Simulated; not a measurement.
What LDA and CCSD(T) cost for CH6N2Si

CH6N2Si (SMILES N=C(N)[SiH3]) has 10 atoms, and is taken here as neutral and with spin multiplicity 1. A run at the CCSD(T)/def2-TZVPP level (219 basis functions) finished in 2.7 min, on 2 threads of an Arm Neoverse N1.

Neighbour distances: Si–C 1.90 Å, C–N 1.28 to 1.37 Å, Si–H 1.48 to 1.49 Å, N–H 1.00 to 1.02 Å. Single points, run with an electronic-structure code. Each one ran with 2 threads of an Arm Neoverse N1.

Method        Basis                       Energy (hartree)  Correlation energy (hartree)  HOMO–LUMO gap (eV)  Dipole (D)  Wall time  Notes
LDA           def2-TZVPP (219 functions)  −438.32202        –                             4.83                –           2.6 s
BLYP-D4       def2-TZVPP (219 functions)  −440.72530        –                             4.92                –           4.5 s
B97M-V        def2-TZVPP (219 functions)  −440.67082        –                             5.40                –           16 s
r²SCAN-D4     def2-TZVPP (219 functions)  −440.65341        –                             5.36                3.30        10 s       also forces
CAM-B3LYP-D4  def2-TZVPP (219 functions)  −440.70611        –                             9.68                –           6.5 s
HSE06-D4      def2-TZVPP (219 functions)  −440.45533        –                             6.38                –           6.5 s
PBE0-D4       def2-TZVPP (219 functions)  −440.47046        –                             7.17                –           6.0 s
PBE-QIDH      def2-TZVPP (219 functions)  −440.35523        –                             –                   –           11 s       8 frozen orbitals
MP2           def2-QZVPP (421 functions)  −440.01464        −0.75198                      –                   –           41 s       8 frozen orbitals
RPA@PBE       def2-TZVPP (219 functions)  −440.36789        −1.17276                      –                   –           12 s       8 frozen orbitals
CCSD(T)       def2-TZVPP (219 functions)  −440.01645        −0.77003                      –                   –           2.7 min    8 frozen orbitals

With matching settings and hardware, PBE-QIDH/def2-TZVPP took about 4.3 times as long as LDA/def2-TZVPP, RPA@PBE/def2-TZVPP about 4.5 times and CCSD(T)/def2-TZVPP about 63 times. No ratio to LDA/def2-TZVPP is drawn for r²SCAN-D4/def2-TZVPP or MP2/def2-QZVPP, since the runs differ in settings.

The CCSD(T)/def2-TZVPP run was launched with:
    dft run in.yaml --threads 2 --pin off --events-out ev --progress --plain --max-ram 4352MiB

Times are wall-clock times, each measured once on a shared host, where other jobs can slow it. The program was a development build of December 2026, and later builds may differ in speed. Unless noted, its times include a search for a lower state from other starts. The results hold for the settings shown, and need not be converged.
